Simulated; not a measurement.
# C6H5ClF3FeOP: results and run times by method

C6H5ClF3FeOP has 18 atoms, and is taken here as neutral and with spin multiplicity 1. A run at the MP2/def2-SVP level (232 basis functions) finished in 29 s, on 6 threads of an AMD EPYC, building on an earlier run. Every run below took under ten minutes.

Neighbour distances include: Fe–Cl 2.29 Å, Fe–P 2.06 Å, Fe–C 1.75 to 2.10 Å, P–F 1.58 to 1.60 Å. Single points, computed with an electronic-structure code. Settings: no search from other starts. Each run used 6 threads of an AMD EPYC.

| Method | Basis | Energy (hartree) | Correlation energy (hartree) | HOMO–LUMO gap (eV) | Dipole (D) | Wall time | Notes |
| --- | --- | --- | --- | --- | --- | --- | --- |
| PBE-D4 | def2-TZVP (459 functions) | −2671.01126 | – | 2.14 | 5.07 | 30 s | started from an earlier run; also forces |
| r²SCAN-D4 | def2-TZVP (459 functions) | −2671.84708 | – | 2.61 | – | 45 s | started from an earlier run |
| HF | def2-TZVP (459 functions) | −2666.22942 | – | 12.37 | – | 6.6 min | started from an earlier run |
| B3LYP-D4 | 6-31G (153 functions) | −2671.44573 | – | 4.48 | – | 16 s |  |
| BHLYP-D4 | def2-TZVP (459 functions) | −2671.77482 | – | 8.29 | – | 95 s | started from an earlier run |
| PBE0-D4 | def2-TZVP (459 functions) | −2671.02817 | – | 5.09 | – | 64 s | started from an earlier run |
| MP2 | def2-SVP (232 functions) | −2667.31141 | −2.27888 | – | – | 29 s | 25 frozen orbitals; started from an earlier run |

No ratio to PBE-D4/def2-TZVP is drawn for the higher levels, since the runs differ in settings.

The MP2/def2-SVP run was launched with `dft run in.yaml --threads 6 --pin off --events-out ev --progress --plain --max-ram 7833MiB`.

Each time is the wall time of a single run on a shared host, where other jobs can slow it. The times of the program are those of a development build of December 2026. The results hold for the settings shown, and need not be converged.
